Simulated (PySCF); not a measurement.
How long does PBE0 take for HgH4O2F2?

HgH4O2F2 has 9 atoms, and is taken here as neutral and with spin multiplicity 1. A run at the PBE0 level (108 basis functions) finished in 3.6 s in PySCF, on 2 threads of an AMD EPYC 9R45 (Zen 5), building on an earlier run.

Neighbour distances: Hg–F 2.00 Å, O–H 0.98 to 0.99 Å. No bond of normal length joins HgF2, H2O and H2O, which come within 1.87 Å. Single points with forces, computed with PySCF 2.14.0. Settings: Hg def2-SVP with ECP60, F def2-SVP, O def2-SVP, H def2-SVP (108 functions); density fitting; started from an earlier run. Each run used 2 threads of an AMD EPYC 9R45 (Zen 5).

Method  Energy (hartree)  HOMO–LUMO gap (eV)  Dipole (D)  Wall time
BLYP    −505.67344        3.78                1.41        4.1 s
TPSS    −505.72569        4.07                1.51        5.4 s
HF      −503.14755        14.55               2.19        1.4 s
PBE0    −505.38570        6.54                1.73        3.6 s

No ratio to BLYP is drawn for TPSS or PBE0, because of a start from an earlier run.

The PBE0 run was launched with:
    OMP_NUM_THREADS=2 python run.py

Each time is the wall time of a single run on a shared host, where other jobs can slow it. Results belong to these settings; their convergence is not shown here.
